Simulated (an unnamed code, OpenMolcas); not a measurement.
The cost of calculations on CH7AlOSi

CH7AlOSi (SMILES [CH3][AlH][O][SiH3]) has 11 atoms, and is taken here as neutral and with spin multiplicity 3, which need not be its ground state. A run at the CCSD(T)/cc-pVDZ level (99 basis functions) finished in 2.6 min in the unnamed code, on 1 thread of an Arm Neoverse V1.

Neighbour distances include: Si–O 1.62 Å, Al–O 1.69 Å, Al–C 1.94 Å, Si–H 1.49 Å. Single points, run with the unnamed code. Settings: cc-pVDZ (99 functions); unrestricted. Each run used 1 thread of an Arm Neoverse V1.

Method     Energy (hartree)  Correlation energy (hartree)  Wall time  Notes
PBE        −648.90895        –                             23 s
revPBE     −649.19365        –                             23 s
r²SCAN     −649.22989        –                             49 s
HF         −647.53375        –                             28 s
CAM-B3LYP  −649.28362        –                             26 s
PBE0       −648.96527        –                             29 s
ωB97X      −649.27652        –                             79 s
B2PLYP     −648.96270        –                             34 s       12 frozen orbitals
MP2        −648.01426        −0.48051                      22 s       12 frozen orbitals
CCSD(T)    −648.09576        −0.56201                      2.6 min    12 frozen orbitals

No ratio to PBE is drawn for the higher levels, because of different settings or searches for a lower state. MP2 gives 85 % of the correlation energy of CCSD(T). The T1 diagnostic reaches 0.056, so coupled cluster is less dependable here than usual.

The geometry is the same as above. Single points, computed with OpenMolcas 26.06. Settings: cc-pVDZ (99 functions); unrestricted. Each run used 1 thread of an Intel Xeon 6975P-C (Granite Rapids).

Method  Energy (hartree)  Dipole (D)
PBE     −648.90895        1.92
r²SCAN  −649.22992        1.98
HF      −647.53375        5.52
B3LYP   −649.38585        2.03

The CCSD(T) run was launched with:
    dft run molecule.yaml --threads 1 --pin off --max-ram 3480MiB --events-out events.jsonl --progress --plain --runs-dir runs

Each time is the wall time of a single run on a host shared with other jobs, which makes it rough. The unnamed code was a development build of December 2026, and later builds may differ in speed. Unless noted, its times include a search for a lower state from other starts. Results belong to these settings; their convergence is not shown here.
